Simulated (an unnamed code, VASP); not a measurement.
# The cost of calculations on MgSn2Se3

The system is a crystal of composition MgSn2Se3. A relaxation of cell and atoms at the r²SCAN+rVV10 level (6 atoms, 4×4×6 k mesh) needed 94 s in the unnamed code, on 2 threads of an Arm Neoverse V2.

Starting cell: 6 atoms, space group Cmmm, edges of 6.353, 6.353 and 4.670 Å, angles of 90°, 90° and 113.1°, 28.90 Å³ per atom. Relaxation of cell and atoms, computed with the unnamed code. Settings: plane waves to 500 eV with PAW; a 4×4×6 k mesh; no spin polarisation. r²SCAN+rVV10 took 94 s on 2 threads of an Arm Neoverse V2. Result: relaxed volume 29.69 Å³/atom, no gap.

The cell is the same as at the start above. Single point with forces, stress and fields on a grid, run with VASP 6.6.1. Settings: plane waves to 600 eV with PAW (Mg, Se, Sn_d); a 4×4×4 k mesh; no spin polarisation; PBEsol. Result: no gap, pressure 0.0 GPa, largest force 0.009 eV/Å.

The r²SCAN+rVV10 run was launched with `dft run input.yaml --threads 2 --pin off --max-ram 2211MiB --backend cpu --events-out ev --progress --plain --runs-dir out`.

Times are wall-clock times, each measured once on a host shared with other jobs, which makes it rough. The unnamed code was a development build of December 2026, and later builds may differ in speed. Results belong to these settings; their convergence is not shown here.
